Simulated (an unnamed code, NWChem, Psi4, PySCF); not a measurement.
C4H4N2 at 15 levels of theory: results, times and hardware

C4H4N2 has 10 atoms, and is taken here with a charge of +1 and with spin multiplicity 2. A run at the CCSD(T)/cc-pVDZ level (104 basis functions) took 2.3 min in the unnamed code, on 1 thread of an Intel Xeon 6975P-C (Granite Rapids).

Neighbour distances: C–N 1.33 Å, C–C 1.39 Å, C–H 1.09 Å. Single points, computed with the unnamed code. Settings: cc-pVDZ (104 functions); unrestricted. Each one ran with 1 thread of an Intel Xeon 6975P-C (Granite Rapids).

Method   Energy (hartree)  Correlation energy (hartree)  Wall time  Notes
PBE      −263.68748        –                             8.1 s
SVWN5    −261.70276        –                             4.5 s
r²SCAN   −263.85472        –                             16 s
HF       −262.38912        –                             12 s
B3LYP    −263.99043        –                             11 s
PBE0     −263.68450        –                             11 s
ωB97M-V  −263.88231        –                             1.7 min
B2PLYP   −263.71821        –                             37 s       6 frozen orbitals
MP2      −263.15286        −0.76374                      12 s       6 frozen orbitals
RPA@PBE  −263.59501        −1.29694                      15 s       6 frozen orbitals
CCSD(T)  −263.23342        −0.84430                      2.3 min    6 frozen orbitals

No ratio to PBE is drawn for the higher levels, because of different settings or searches for a lower state. MP2 gives 90 % of the correlation energy of CCSD(T).

The geometry is the same as above. Single points, run with Psi4 1.11. Settings: cc-pVDZ (104 functions); unrestricted. Each run used 1 thread of an Intel Xeon Platinum 8488C (Sapphire Rapids).

Method      Energy (hartree)  Correlation energy (hartree)  Notes
revPBE      −263.94378        –
r²SCAN      −263.85473        –
HF          −262.34154        –
B3LYP       −263.99043        –
DSD-PBEP86  −263.44349        –                             6 frozen orbitals; density fitting for correlation
MP2         −263.21418        −0.87264                      6 frozen orbitals
MP3         −263.20426        −0.86272                      6 frozen orbitals

No ratio to revPBE is drawn for the higher levels, because of different settings or possibly different loads on the hosts.

The geometry is the same as above. Single points, computed with PySCF 2.14.0. Settings: cc-pVDZ (104 functions); unrestricted. Each run used 1 thread of an Arm Neoverse V2.

Method  Energy (hartree)  Notes
PBE     −263.68748
r²SCAN  −263.85472
PBE0    −263.68450
B2PLYP  −263.72786        6 frozen orbitals

The geometry is the same as above. Single points, run with NWChem 7.3.0. Settings: cc-pVDZ (104 functions); unrestricted.

Method  Energy (hartree)  Correlation energy (hartree)  Hardware                                       Notes
PBE     −263.68748        –                             1 thread, AMD EPYC 9R45 (Zen 5)
M06-L   −263.96975        –                             1 thread, Intel Xeon 6975P-C (Granite Rapids)
HF      −262.37951        –                             1 thread, AMD EPYC 9R45 (Zen 5)
B3LYP   −263.99043        –                             1 thread, Intel Xeon 6975P-C (Granite Rapids)
B2PLYP  −263.72786        –                             1 thread, Intel Xeon 6975P-C (Granite Rapids)  6 frozen orbitals
MP2     −263.12728        −0.74777                      1 thread, AMD EPYC 9R45 (Zen 5)                6 frozen orbitals

⟨S²⟩ of the unrestricted determinant reaches 1.36, against 0.75 for a pure spin state.

The CCSD(T) run was launched with:
    dft run run.yaml --threads 1 --pin off --max-ram 3480MiB --events-out events.jsonl --progress --plain --runs-dir runs

Each time is the wall time of a single run on a host shared with other jobs, which makes it rough. The times of the unnamed code are those of a development build of December 2026. Unless noted, its times include a search for a lower state from other starts. The results hold for the settings shown, and need not be converged.
